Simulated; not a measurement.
# How long does r²SCAN take for C2H8BMgS?

C2H8BMgS has 13 atoms, and is taken here with a charge of +1 and with spin multiplicity 1. A run at the r²SCAN-D4/def2-SVP level (118 basis functions) needed 2.3 s, on 2 threads of an Arm Neoverse V2.

Neighbour distances include: C–S 1.82 Å, B–S 1.90 Å, Mg–C 2.47 Å, Mg–B 2.25 Å. Single points, run with an electronic-structure code. Hardware for each run: 2 threads of an Arm Neoverse V2.

| Method | Basis | Energy (hartree) | Wall time | Notes |
| --- | --- | --- | --- | --- |
| r²SCAN-D4 | def2-SVP (118 functions) | −703.48739 | 2.3 s | no search from other starts |
| HF | STO-3G (41 functions) | −694.01682 | 0.16 s |  |

No ratio is drawn from the two times, since the runs differ in settings.

The r²SCAN-D4/def2-SVP run was launched with `dft run input.yaml --threads 2 --pin off --max-ram 4350MiB --events-out events.jsonl --progress --plain --runs-dir runs`.

Each time is the wall time of a single run on a shared host, where other jobs can slow it. The program was a development build of December 2026, and later builds may differ in speed. Unless noted, its times include a search for a lower state from other starts. The results hold for the settings shown, and need not be converged.
